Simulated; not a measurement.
What PBE and HSE06 cost for AlSi11N16H

The system is a supercell of composition AlSi11N16H. A run at the HSE06 level (29 atoms, 1×1×1 shifted k mesh) finished in 3.7 s, on 8 threads of an AMD EPYC 9R45 (Zen 5), building on an earlier run.

Cell: 29 atoms, edges of 7.663, 7.663 and 5.852 Å, angles of 90°, 90° and 120°, 10.26 Å³ per atom. Single points with forces, run with an electronic-structure code. Settings: a 1×1×1 shifted k mesh; no spin polarisation. Each run used 8 threads of an AMD EPYC 9R45 (Zen 5).

Method  Basis                         Gap (eV)  Largest force (eV/Å)  Wall time  Notes
PBE     PAW (an earlier set), 550 eV  5.32      0.006                 1.1 s
r²SCAN  PAW (an earlier set), 500 eV  5.96      0.318                 1.4 s
HSE06   PAW (an earlier set), 420 eV  6.84      0.337                 3.7 s      started from an earlier run; also populations and analysis of states

No ratio to PBE is drawn for r²SCAN or HSE06, since the runs differ in settings.

The HSE06 run was launched with:
    dft run input.yaml --threads 8 --pin off --max-ram 18841MiB --backend cpu --events-out ev --progress --plain --runs-dir out

Times are wall-clock times, each measured once on a shared host, where other jobs can slow it. The times of the program are those of a development build of December 2026. Gaps lie between the cell's highest filled and lowest empty level on the k mesh. The 1×1×1 mesh is coarse, and a denser one would cost more. Results belong to these settings; their convergence is not shown here.
